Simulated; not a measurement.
# What PBE and HSE06 cost for Hg2SeS

The system is a crystal of composition Hg2SeS. A run at the HSE06 level (4 atoms, 4×4×4 k mesh) took 1.9 min, on 2 threads of an Intel Xeon Platinum 8488C (Sapphire Rapids).

Cell: 4 atoms, space group P-4m2, edges of 4.282, 4.282 and 6.057 Å, angles of 90°, 27.77 Å³ per atom. Single points with forces, stress and bands on a path, computed with an electronic-structure code. Settings: no spin polarisation. Each one ran with 2 threads of an Intel Xeon Platinum 8488C (Sapphire Rapids).
- PBE (plane waves to 420 eV with PAW; 6×6×4 mesh): 9.6 s; no gap, pressure 1.7 GPa, largest force 0.008 eV/Å
- r²SCAN (plane waves to 500 eV with PAW; 6×6×4 mesh): 9.9 s; no gap, pressure 0.0 GPa, largest force 0.000 eV/Å
- HSE06 (plane waves to 420 eV with PAW; 4×4×4 mesh): 1.9 min; gap 0.02 eV, pressure −0.1 GPa, largest force 0.022 eV/Å

No ratio to PBE is drawn for r²SCAN or HSE06, since the runs differ in settings.

Starting cell: 4 atoms, space group P-4m2, edges of 4.330, 4.330 and 6.126 Å, angles of 90°, 28.71 Å³ per atom. Relaxation of cell and atoms, run with an electronic-structure code. Settings: plane waves to 500 eV with PAW; a 6×6×4 k mesh; no spin polarisation. r²SCAN took 38 s on 2 threads of an Intel Xeon Platinum 8488C (Sapphire Rapids). Result: relaxed volume 27.77 Å³/atom, no gap.

The HSE06 run was launched with `dft run input.yaml --threads 2 --pin off --max-ram 2211MiB --backend cpu --events-out ev --progress --plain --runs-dir out`.

Times are wall-clock times, each measured once on a host shared with other jobs, which makes it rough. The program was a development build of December 2026, and later builds may differ in speed. Gaps are read on the k mesh, which can miss the band edges. The results hold for the settings shown, and need not be converged.
